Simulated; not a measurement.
# Timings for C2H7GaO: PBE, CCSD(T) and more

C2H7GaO has 11 atoms, and is taken here with a charge of +1 and with spin multiplicity 2. A run at the CCSD(T)/cc-pVDZ level (104 basis functions) needed 6.6 min, on 1 thread of an Arm Neoverse V1.

Neighbour distances include: Ga–O 1.79 Å, Ga–C 1.96 Å, C–O 1.40 Å, Ga–H 1.56 Å. Single points, run with an electronic-structure code. Settings: unrestricted. Each run used 1 thread of an Arm Neoverse V1.

| Method | Basis | Energy (hartree) | Correlation energy (hartree) | Wall time | Notes |
| --- | --- | --- | --- | --- | --- |
| PBE | cc-pVDZ (104 functions) | −2079.64203 | – | 46 s |  |
| SVWN5 | cc-pVDZ (104 functions) | −2075.79514 | – | 19 s |  |
| HF | cc-pVDZ (104 functions) | −2077.58920 | – | 23 s |  |
| B3LYP | 6-31G* (94 functions) | −2079.93386 | – | 61 s |  |
| MP2 | cc-pVDZ (104 functions) | −2078.09983 | −0.51063 | 92 s | 12 frozen orbitals |
| CCSD(T) | cc-pVDZ (104 functions) | −2078.17609 | −0.58690 | 6.6 min | 12 frozen orbitals |

No ratio to PBE/cc-pVDZ is drawn for B3LYP/6-31G*, MP2/cc-pVDZ or CCSD(T)/cc-pVDZ, because of different settings or searches for a lower state. MP2/cc-pVDZ gives 87 % of the correlation energy of CCSD(T)/cc-pVDZ.

The CCSD(T)/cc-pVDZ run was launched with `dft run run.yaml --threads 1 --pin off --max-ram 2610MiB --events-out events.jsonl --progress --plain --runs-dir runs`.

Times are wall-clock times, each measured once on a host shared with other jobs, which makes it rough. The times of the program are those of a development build of December 2026. Unless noted, its times include a search for a lower state from other starts. The results hold for the settings shown, and need not be converged.
